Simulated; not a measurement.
# CH6O2Si: results and run times by method

CH6O2Si has 10 atoms, and is taken here with a charge of −1 and with spin multiplicity 2. A run at the ωB97X/def2-TZVP level (166 basis functions) finished in 48 s, on 2 threads of an Arm Neoverse V1. Every run below took under a minute.

Neighbour distances include: Si–C 1.91 Å, C–O 1.40 to 1.41 Å, Si–H 1.48 to 1.49 Å, O–H 0.96 Å. Single point with forces, computed with an electronic-structure code. Settings: 6-31++G** (112 functions); unrestricted. B97M-V took 25 s on 2 threads of an Arm Neoverse V1. Result: energy −481.49026 hartree.

Another geometry was used too. Neighbour distances include: Si–C 1.86 Å, C–O 1.41 to 1.53 Å, Si–H 1.44 to 1.50 Å, O–H 0.97 to 1.02 Å. The geometry need not be a minimum. Single point with forces, computed with an electronic-structure code. Settings: def2-TZVP (166 functions); unrestricted. ωB97X took 48 s on 2 threads of an Arm Neoverse V1. Result: energy −481.57497 hartree.

The ωB97X/def2-TZVP run was launched with `dft run in.yaml --threads 2 --pin off --events-out ev --progress --plain --max-ram 4352MiB`.

Times are wall-clock times, each measured once on a host shared with other jobs, which makes it rough. The times of the program are those of a development build of December 2026. Unless noted, its times include a search for a lower state from other starts. Results belong to these settings; their convergence is not shown here.
